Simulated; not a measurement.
# How long does HSE06 take for LaBi2O4Cl?

The system is a crystal of composition LaBi2O4Cl. A run at the HSE06 level (8 atoms, 4×4×2 k mesh) needed 42 s, on 4 threads of an Intel Xeon 6975P-C (Granite Rapids).

Cell: 8 atoms, space group P4/mmm, edges of 3.939, 3.939 and 9.047 Å, angles of 90°, 17.55 Å³ per atom. Single points with forces, stress and bands on a path, computed with an electronic-structure code. Settings: no spin polarisation. Each run used 4 threads of an Intel Xeon 6975P-C (Granite Rapids).

| Method | Basis | k mesh | Gap (eV) | Pressure (GPa) | Largest force (eV/Å) | Wall time |
| --- | --- | --- | --- | --- | --- | --- |
| PBE | PAW, 420 eV | 6×6×4 | 1.27 | 4.0 | 0.396 | 3.3 s |
| r²SCAN | PAW, 500 eV | 6×6×4 | 1.66 | 1.3 | 0.010 | 3.9 s |
| HF | PAW, 420 eV | 4×4×2 | 8.42 | 2.8 | 1.102 | 48 s |
| HSE06 | PAW, 420 eV | 4×4×2 | 2.17 | 0.2 | 0.270 | 42 s |
| PBE0 | PAW, 420 eV | 4×4×2 | 2.84 | 0.2 | 0.265 | 45 s |

At the same numerical settings on the same kind of machine, PBE0 took about as long as HF.

Starting cell: 8 atoms, space group P4/mmm, edges of 3.989, 3.989 and 9.333 Å, angles of 90°, 18.56 Å³ per atom. Relaxations of cell and atoms, computed with an electronic-structure code. Settings: an 8×8×4 k mesh; no spin polarisation.

| Method | Basis | Relaxed volume (Å³/atom) | Gap (eV) | Wall time | Hardware | Notes |
| --- | --- | --- | --- | --- | --- | --- |
| PBEsol | PAW, 420 eV | 17.42 | 1.16 | 3.4 min | 1 thread, Intel Xeon Platinum 8488C (Sapphire Rapids) | also fields on a grid |
| r²SCAN-D3(BJ) | PAW, 500 eV | 17.57 | 1.66 | 2.2 min | 4 threads, Intel Xeon at 2.5 GHz (Skylake/Cascade Lake) |  |

No cost ratio is given, since the runs differ in hardware and settings.

The HSE06 run was launched with `dft run input.yaml --threads 4 --pin off --max-ram 7372MiB --backend cpu --events-out ev --progress --plain --runs-dir out`.

Each time is the wall time of a single run on a host shared with other jobs, which makes it rough. The program was a development build of December 2026, and later builds may differ in speed. Gaps are read on the k mesh, which can miss the band edges. Results belong to these settings; their convergence is not shown here.
